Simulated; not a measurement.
How long does RPA@PBE take for Mo2Si2?

Mo2Si2 has 4 atoms, and is taken here as neutral and with spin multiplicity 5, which need not be its ground state. A run at the RPA@PBE/def2-TZVP level (154 basis functions) needed 13 s, on 2 threads of an Arm Neoverse V1, building on an earlier run.

Neighbour distances: Mo–Mo 2.15 Å, Mo–Si 2.56 Å, Si–Si 2.28 Å. Single points, run with an electronic-structure code. Settings: unrestricted; no search from other starts. Hardware for each run: 2 threads of an Arm Neoverse V1.

Method     Basis                      Energy (hartree)  Correlation energy (hartree)  Wall time  Notes
PBE-D4     def2-TZVP (154 functions)  −715.11471        –                             8.0 s      core potential; started from an earlier run
r²SCAN-D4  def2-TZVP (154 functions)  −715.33505        –                             22 s       core potential; started from an earlier run
HF         STO-3G (72 functions)      −8442.91413       –                             5.5 s
B3LYP-D4   def2-TZVP (154 functions)  −715.39193        –                             12 s       core potential; started from an earlier run
PBE0-D4    def2-TZVP (154 functions)  −715.05001        –                             12 s       core potential; started from an earlier run
ωB97M-V    def2-TZVP (154 functions)  −715.05084        –                             2.0 min    core potential; started from an earlier run
B2PLYP     def2-TZVP (154 functions)  −714.87783        –                             24 s       10 frozen orbitals; core potential; started from an earlier run
MP2        def2-TZVP (154 functions)  −713.81869        −1.05548                      17 s       10 frozen orbitals; core potential; started from an earlier run
RPA@PBE    def2-TZVP (154 functions)  −714.22806        −1.56516                      13 s       10 frozen orbitals; core potential; started from an earlier run

No ratio to PBE-D4/def2-TZVP is drawn for the higher levels, because of a start from an earlier run. ⟨S²⟩ of the unrestricted determinant reaches 7.30, against 6.00 for a pure spin state.

The RPA@PBE/def2-TZVP run was launched with:
    dft run in.yaml --threads 2 --pin off --events-out ev --progress --plain --max-ram 4352MiB

Times are wall-clock times, each measured once on a shared host, where other jobs can slow it. The program was a development build of December 2026, and later builds may differ in speed. Results belong to these settings; their convergence is not shown here.
